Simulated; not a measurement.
# How long does CCSD(T) take for C3InN3?

C3InN3 (SMILES N#[C][In]([C]#N)[C]#N) has 7 atoms, and is taken here as neutral and with spin multiplicity 1. A run at the CCSD(T)/def2-TZVPP level (236 basis functions) needed 11 s, on one NVIDIA H100 GPU and 2 threads of an AMD EPYC 7R13 (Zen 3). Every run below took under a minute.

Neighbour distances: In–C 2.08 Å, C–N 1.15 Å. Single points, computed with an electronic-structure code. Settings: core potential.

| Method | Basis | Energy (hartree) | Correlation energy (hartree) | HOMO–LUMO gap (eV) | Wall time | Hardware | Notes |
| --- | --- | --- | --- | --- | --- | --- | --- |
| BLYP-D4 | def2-TZVPP (236 functions) | −468.68142 | – | 4.25 | 3.1 s | 2 threads, AMD EPYC 7R13 (Zen 3) |  |
| revPBE-D4 | def2-TZVPP (236 functions) | −468.75588 | – | 4.37 | 2.8 s | 2 threads, AMD EPYC 7R13 (Zen 3) |  |
| B97M-V | def2-TZVPP (236 functions) | −468.73773 | – | 4.80 | 8.5 s | 2 threads, AMD EPYC 7R13 (Zen 3) |  |
| r²SCAN-D4 | def2-TZVPP (236 functions) | −468.67242 | – | 4.85 | 6.0 s | 2 threads, AMD EPYC 7R13 (Zen 3) | also forces |
| BHLYP-D4 | def2-TZVPP (236 functions) | −468.52893 | – | 8.63 | 6.5 s | 2 threads, AMD EPYC 7R13 (Zen 3) |  |
| HSE06-D4 | def2-TZVPP (236 functions) | −468.41414 | – | 5.84 | 5.5 s | 2 threads, AMD EPYC 7R13 (Zen 3) |  |
| PBE0-D4 | def2-TZVPP (236 functions) | −468.42944 | – | 6.62 | 3.8 s | 2 threads, AMD EPYC 7R13 (Zen 3) |  |
| B2PLYP | def2-TZVPP (236 functions) | −468.35244 | – | – | 8.5 s | 2 threads, AMD EPYC 7R13 (Zen 3) | 10 frozen orbitals |
| MP2 | def2-QZVPP (424 functions) | −467.77949 | −1.51322 | – | 5.5 s | 1 × NVIDIA H100 + 2 threads, AMD EPYC 7R13 (Zen 3) | 10 frozen orbitals |
| RPA@PBE | def2-TZVPP (236 functions) | −468.04988 | −1.87275 | – | 9.0 s | 2 threads, AMD EPYC 7R13 (Zen 3) | 10 frozen orbitals |
| CCSD(T) | def2-TZVPP (236 functions) | −467.57312 | −1.31833 | – | 11 s | 1 × NVIDIA H100 + 2 threads, AMD EPYC 7R13 (Zen 3) | 10 frozen orbitals |

On like hardware and at like settings, B97M-V/def2-TZVPP took about 2.7 times as long as BLYP-D4/def2-TZVPP, and PBE0-D4/def2-TZVPP about 1.2 times. No ratio to BLYP-D4/def2-TZVPP is drawn for the other higher levels, because of different hardware or settings or possibly different loads on the hosts. A busy host probably lengthened the run of B2PLYP/def2-TZVPP.

Neighbour distances at the start: In–C 2.11 Å, C–N 1.17 Å. Geometry optimisations, run with an electronic-structure code. Settings: def2-SVP (110 functions); core potential.

| Method | Energy (hartree) | Dipole (D) | Wall time | Hardware |
| --- | --- | --- | --- | --- |
| r²SCAN-D4 | −468.33136 | 0.01 | 36 s | 1 thread, Arm Neoverse V1 |
| PBE0-D4 | −468.09848 | 0.01 | 53 s | 1 thread, Arm Neoverse N1 |

No cost ratio is given, since the runs differ in hardware.

The CCSD(T)/def2-TZVPP run was launched with `dft run in.yaml --threads 2 --pin off --events-out ev --progress --plain --max-ram 22528MiB --backend cuda --devices 0, --max-vram 18GiB`.

Each time is the wall time of a single run on a shared host, where other jobs can slow it. Other jobs may have used the GPU too. The program was a development build of December 2026, and later builds may differ in speed. Unless noted, its times include a search for a lower state from other starts. The results hold for the settings shown, and need not be converged.
